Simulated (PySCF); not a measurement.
# What M06-2X and HSE06 cost for C6H11

C6H11 (SMILES C=C(C)[CH]CC) has 17 atoms, and is taken here as neutral and with spin multiplicity 2. A run at the HSE06/def2-TZVP level (252 basis functions) needed 36 s in PySCF, on 1 thread of an AMD EPYC 9R45 (Zen 5).

Neighbour distances: C–C 1.37 to 1.53 Å, C–H 1.07 to 1.10 Å. Single points, run with PySCF 2.14.0 (with in-house routines). Settings: def2-TZVP (252 functions); unrestricted; density fitting. Each run used 1 thread of an AMD EPYC 9R45 (Zen 5).
- HSE06: 36 s; energy −235.01372 hartree, dipole 0.65 D
- M06-2X: 45 s; energy −235.16239 hartree, dipole 0.66 D

No cost ratio is given, since the runs differ in settings.

Times are wall-clock times, each measured once on a shared host, where other jobs can slow it. The results hold for the settings shown, and need not be converged.
